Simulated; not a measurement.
# Timings for CH4O2Zn: HF and r²SCAN

CH4O2Zn has 8 atoms, and is taken here as neutral and with spin multiplicity 3, which need not be its ground state. A run at the r²SCAN-D4/def2-SVP level (93 basis functions) took 3.9 s, on 2 threads of an Arm Neoverse V1.

Neighbour distances: Zn–O 2.14 Å, C–O 1.21 to 1.27 Å, Zn–H 1.56 to 1.59 Å, O–H 1.00 Å. Single points, computed with an electronic-structure code. Settings: unrestricted. Each run used 2 threads of an Arm Neoverse V1.
- r²SCAN-D4 (def2-SVP, 93 functions; no search from other starts): 3.9 s; energy −1969.67332 hartree
- HF (STO-3G, 37 functions): 3.9 s; energy −1944.77103 hartree

No ratio is drawn from the two times, since the runs differ in settings.

The r²SCAN-D4/def2-SVP run was launched with `dft run input.yaml --threads 2 --pin off --max-ram 5220MiB --events-out events.jsonl --progress --plain --runs-dir runs`.

Each time is the wall time of a single run on a shared host, where other jobs can slow it. The times of the program are those of a development build of December 2026. Unless noted, its times include a search for a lower state from other starts. Results belong to these settings; their convergence is not shown here.
